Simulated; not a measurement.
# How long does r²SCAN take for CH6BBrSi?

CH6BBrSi (SMILES C[BH2-][SiH+]Br) has 10 atoms, and is taken here as neutral and with spin multiplicity 1. A run at the r²SCAN-D4/def2-SVP level (108 basis functions) needed 7.5 s, on 2 threads of an Intel Xeon at 2.5 GHz (Skylake/Cascade Lake).

Neighbour distances include: Si–Br 2.25 Å, B–Si 1.94 Å, B–C 1.66 Å, Si–H 1.48 Å. Single points, computed with an electronic-structure code. Each run used 2 threads of an Intel Xeon at 2.5 GHz (Skylake/Cascade Lake).

| Method | Basis | Energy (hartree) | Wall time | Notes |
| --- | --- | --- | --- | --- |
| r²SCAN-D4 | def2-SVP (108 functions) | −2929.66499 | 7.5 s | no search from other starts |
| HF | STO-3G (43 functions) | −2895.52592 | 1.6 s |  |

No ratio is drawn from the two times, since the runs differ in settings.

The r²SCAN-D4/def2-SVP run was launched with `dft run input.yaml --threads 2 --pin off --max-ram 4350MiB --events-out events.jsonl --progress --plain --runs-dir runs`.

Times are wall-clock times, each measured once on a shared host, where other jobs can slow it. The program was a development build of December 2026, and later builds may differ in speed. Unless noted, its times include a search for a lower state from other starts. Results belong to these settings; their convergence is not shown here.
